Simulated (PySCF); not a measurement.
# C2H7FOSi at 2 levels of theory: results, times and hardware

C2H7FOSi (SMILES CCO[SiH2]F) has 12 atoms, and is taken here as neutral and with spin multiplicity 1. An NMR calculation at the PBE0/pcSseg-1 level (127 basis functions) finished in 18 s in PySCF, on 1 thread of an Arm Neoverse N1.

Neighbour distances include: Si–F 1.62 Å, Si–O 1.64 Å, C–O 1.41 Å, C–C 1.51 Å. NMR calculations, run with PySCF 2.14.0 (with in-house routines). Settings: density fitting. Each one ran with 1 thread of an Arm Neoverse N1.

| Method | Basis | Mean C shielding (ppm) | Mean H shielding (ppm) | HOMO–LUMO gap (eV) | Wall time | Notes |
| --- | --- | --- | --- | --- | --- | --- |
| PBE | pcSseg-2 (285 functions) | 135.3 | 27.98 | 6.70 | 71 s |  |
| PBE0 | pcSseg-1 (127 functions) | 143.3 | 28.14 | 9.50 | 18 s | continuum solvent, water; also field gradients |

No cost ratio is given, since the runs differ in settings.

Each time is the wall time of a single run on a host shared with other jobs, which makes it rough. The results hold for the settings shown, and need not be converged.
